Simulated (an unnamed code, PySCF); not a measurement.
# CHCl: results and run times by method

CHCl has 3 atoms, and is taken here with a charge of +1 and with spin multiplicity 2. A run at the CCSD(T)/def2-QZVPP level (157 basis functions) took 14 s in the unnamed code, on 4 threads of an Arm Neoverse V2.

Neighbour distances: C–Cl 1.68 Å, C–H 1.11 Å. Single points, computed with the unnamed code. Settings: unrestricted.

| Method | Basis | Energy (hartree) | Correlation energy (hartree) | Wall time | Hardware | Notes |
| --- | --- | --- | --- | --- | --- | --- |
| PBE | cc-pVDZ (37 functions) | −498.18303 | – | 0.52 s | 1 thread, AMD EPYC 7R13 (Zen 3) |  |
| r²SCAN | cc-pVDZ (37 functions) | −498.36288 | – | 1.1 s | 1 thread, AMD EPYC 7R13 (Zen 3) |  |
| HF | cc-pVDZ (37 functions) | −497.49489 | – | 0.27 s | 1 thread, AMD EPYC 7R13 (Zen 3) |  |
| B3LYP | cc-pVDZ (37 functions) | −498.43177 | – | 0.70 s | 1 thread, AMD EPYC 7R13 (Zen 3) |  |
| PBE0 | cc-pVDZ (37 functions) | −498.21493 | – | 0.73 s | 1 thread, AMD EPYC 7R13 (Zen 3) |  |
| ωB97M-V | cc-pVDZ (37 functions) | −498.37284 | – | 2.4 s | 1 thread, AMD EPYC 7R13 (Zen 3) |  |
| B2PLYP | cc-pVDZ (37 functions) | −498.23253 | – | 0.79 s | 1 thread, AMD EPYC 7R13 (Zen 3) | 6 frozen orbitals |
| RPA@PBE | cc-pVDZ (37 functions) | −497.88680 | −0.42017 | 0.60 s | 1 thread, AMD EPYC 7R13 (Zen 3) | 6 frozen orbitals |
| CCSD(T) | cc-pVDZ (37 functions) | −497.76811 | −0.27321 | 2.2 s | 1 thread, AMD EPYC 7R13 (Zen 3) | 6 frozen orbitals |
| CCSD(T) | def2-QZVPP (157 functions) | −497.90547 | −0.37300 | 14 s | 4 threads, Arm Neoverse V2 | 6 frozen orbitals |
| CCSDT(Q) | cc-pVDZ (37 functions) | −497.77095 | −0.27605 | 13 s | 1 thread, AMD EPYC 7R13 (Zen 3) | 6 frozen orbitals |
| CCSDTQ | cc-pVDZ (37 functions) | −497.77049 | −0.27559 | 49 s | 1 × NVIDIA H100 + 2 threads, AMD EPYC 7R13 (Zen 3) | 6 frozen orbitals |

No ratio to PBE/cc-pVDZ is drawn for the higher levels, because of different hardware or settings or searches for a lower state. CCSDTQ/cc-pVDZ lies 2.38 millihartree below CCSD(T)/cc-pVDZ. The T1 diagnostic reaches 0.046, so coupled cluster is less dependable here than usual.

Another geometry was used too. Neighbour distances: C–Cl 1.55 Å, C–H 1.11 Å. Single points, computed with PySCF 2.14.0 (with in-house routines). Settings: unrestricted.

| Method | Basis | Energy (hartree) | Correlation energy (hartree) | Notes |
| --- | --- | --- | --- | --- |
| OPBE | def2-TZVP (74 functions) | −498.43277 | – | density fitting |
| HF | ma-def2-TZVP (82 functions) | −497.54836 | – | density fitting |
| PBE0-D3(BJ) | cc-pVTZ (78 functions) | −498.26839 | – | density fitting |
| MP2 | ma-def2-TZVP (82 functions) | −497.84019 | −0.29177 | 6 frozen orbitals |
| CCSD(T) | ma-def2-TZVP (82 functions) | −497.88600 | −0.33758 | 6 frozen orbitals |

No ratio to OPBE/def2-TZVP is drawn for PBE0-D3(BJ)/cc-pVTZ, MP2/ma-def2-TZVP or CCSD(T)/ma-def2-TZVP, since the runs differ in hardware or settings. MP2/ma-def2-TZVP gives 86 % of the correlation energy of CCSD(T)/ma-def2-TZVP.

The CCSD(T)/def2-QZVPP run was launched with `dft run in.yaml --threads 4 --pin off --events-out ev --progress --plain --max-ram 9574MiB`.

Each time is the wall time of a single run on a shared host, where other jobs can slow it. Other jobs may have used the GPU too. The times of the unnamed code are those of a development build of December 2026. Unless noted, its times include a search for a lower state from other starts. The results hold for the settings shown, and need not be converged.
